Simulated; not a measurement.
# CH4FNO: results and run times by method

CH4FNO (SMILES [NH]C([OH2+])F) has 8 atoms, and is taken here with a charge of +1 and with spin multiplicity 2. A run at the r²SCAN-D4/def2-SVP level (76 basis functions) needed 4.2 s, on 1 thread of an Arm Neoverse V2. Every run below took under ten seconds.

Neighbour distances include: C–F 1.34 Å, C–O 1.56 Å, C–N 1.32 Å, O–H 0.99 Å. Single points, run with an electronic-structure code. Settings: unrestricted. Each run used 1 thread of an Arm Neoverse V2.
- r²SCAN-D4 (def2-SVP, 76 functions; no search from other starts): 4.2 s; energy −269.60424 hartree
- HF (STO-3G, 24 functions): 0.18 s; energy −265.06410 hartree

No ratio is drawn from the two times, since the runs differ in settings.

The r²SCAN-D4/def2-SVP run was launched with `dft run input.yaml --threads 1 --pin off --max-ram 2610MiB --events-out events.jsonl --progress --plain --runs-dir runs`.

Times are wall-clock times, each measured once on a shared host, where other jobs can slow it. The times of the program are those of a development build of December 2026. Unless noted, its times include a search for a lower state from other starts. Results belong to these settings; their convergence is not shown here.
